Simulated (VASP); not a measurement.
# Ni14Al: results and run times by method

The system is a slab of composition Ni14Al. A run at the r²SCAN level (15 atoms, 9×9×1 k mesh) needed 2.6 h in VASP, with 1 MPI rank on an AMD EPYC (Zen 5).

Cell: 15 atoms, edges of 4.310, 4.310 and 20.126 Å, angles of 90°, 90° and 120°. Single point with forces, stress and populations, run with VASP 6.6.1. Settings: plane waves to 520 eV with PAW (Al, Ni); a 9×9×1 k mesh; spin-polarised. PBE took 46 min with 1 MPI rank on an Intel Xeon. Result: no gap, largest force 0.007 eV/Å, net moment 7.62 μB.

Another structure of this composition: 15 atoms, edges of 4.263, 4.263 and 20.038 Å, angles of 90°, 90° and 120°. Single point with forces, stress and populations, computed with VASP 6.6.1. Settings: plane waves to 580 eV with PAW (Al, Ni); a 9×9×1 k mesh; spin-polarised. r²SCAN took 2.6 h with 1 MPI rank on an AMD EPYC (Zen 5). Result: no gap, largest force 0.018 eV/Å, net moment 9.03 μB.

The time of r²SCAN includes a first step with PBE, which took 43 min.

Each step of the r²SCAN run was launched with `mpirun -np 1 vasp_std > vasp.out`.

Each time is the wall time of a single run on a shared host, where other jobs can slow it. Results belong to these settings; their convergence is not shown here.
